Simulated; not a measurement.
# In7As7H20 at 3 levels of theory: results, times and hardware

In7As7H20 has 34 atoms, and is taken here with a charge of −1 and with spin multiplicity 2. A run at the PBE0-D4/def2-SVP level (506 basis functions) finished in 34 s, on one NVIDIA H100 GPU and 2 threads of an AMD EPYC 7R13 (Zen 3). Every run below took under a minute.

Neighbour distances: In–In 3.27 Å, In–As 2.64 to 2.75 Å, In–H 1.73 to 1.99 Å, As–H 1.53 to 1.54 Å. Single points, run with an electronic-structure code. Settings: def2-SVP (506 functions); unrestricted; no search from other starts; density fitting; core potential. Hardware for each run: one NVIDIA H100 GPU and 2 threads of an AMD EPYC 7R13 (Zen 3).

| Method | Energy (hartree) | Wall time | Notes |
| --- | --- | --- | --- |
| PBE-D4 | −16990.08088 | 20 s | started from an earlier run |
| PBE0-D4 | −16990.55966 | 34 s |  |
| r²SCANh-D4 | −16992.76415 | 40 s | started from an earlier run |

No ratio to PBE-D4 is drawn for PBE0-D4 or r²SCANh-D4, because of different settings or a start from an earlier run. The highest filled level lies above zero in at least one run, where the extra charge is then held only by the finite basis.

The PBE0-D4 run was launched with `dft run in.yaml --threads 2 --pin off --events-out ev --progress --plain --max-ram 32768MiB --backend cuda --devices 0, --max-vram 18GiB`.

Each time is the wall time of a single run on a shared host, where other jobs can slow it. Other jobs may have used the GPU too. The times of the program are those of a development build of December 2026. The results hold for the settings shown, and need not be converged.
